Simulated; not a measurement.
# The cost of calculations on C14H8O2

C14H8O2 has 24 atoms, and is taken here with a charge of −1 and with spin multiplicity 2. A run at the PBE0-D4/def2-SVP level (264 basis functions) finished in 13 s, on 4 threads of an Intel Xeon Platinum 8488C (Sapphire Rapids). Every run below took under a minute.

Neighbour distances: C–O 1.23 Å, C–C 1.40 to 1.49 Å, C–H 1.10 Å. Single points, run with an electronic-structure code. Settings: def2-SVP (264 functions); unrestricted; no search from other starts. Each run used 4 threads of an Intel Xeon Platinum 8488C (Sapphire Rapids).
- PBE-D4 (started from an earlier run): 6.5 s; energy −687.55411 hartree
- PBE0-D4: 13 s; energy −687.58366 hartree

No cost ratio is given, since the runs differ in settings. The highest filled level lies above zero in at least one run, where the extra charge is then held only by the finite basis.

The PBE0-D4 run was launched with `dft run in.yaml --threads 4 --pin off --events-out ev --progress --plain --max-ram 6963MiB`.

Each time is the wall time of a single run on a host shared with other jobs, which makes it rough. The program was a development build of December 2026, and later builds may differ in speed. The results hold for the settings shown, and need not be converged.
